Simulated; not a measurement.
# Timings for C4H7BGeS: HF and r²SCAN

C4H7BGeS (SMILES SC1=[C]([GeH3])C=CB1) has 14 atoms, and is taken here as neutral and with spin multiplicity 1. A run at the r²SCAN-D4/def2-SVP level (155 basis functions) took 7.2 s, on 2 threads of an Intel Xeon at 2.5 GHz (Skylake/Cascade Lake). Every run below took under ten seconds.

Neighbour distances include: Ge–C 1.93 Å, C–S 1.74 Å, C–C 1.35 to 1.48 Å, B–C 1.55 to 1.59 Å. Single points, run with an electronic-structure code. Each run used 2 threads of an Intel Xeon at 2.5 GHz (Skylake/Cascade Lake).
- r²SCAN-D4 (def2-SVP, 155 functions; no search from other starts): 7.2 s; energy −2655.94815 hartree, HOMO–LUMO gap 1.27 eV
- HF (STO-3G, 59 functions): 1.6 s; energy −2622.95068 hartree

No cost ratio is given, since the runs differ in settings.

The r²SCAN-D4/def2-SVP run was launched with `dft run input.yaml --threads 2 --pin off --max-ram 5220MiB --events-out events.jsonl --progress --plain --runs-dir runs`.

Each time is the wall time of a single run on a host shared with other jobs, which makes it rough. The program was a development build of December 2026, and later builds may differ in speed. Unless noted, its times include a search for a lower state from other starts. The results hold for the settings shown, and need not be converged.
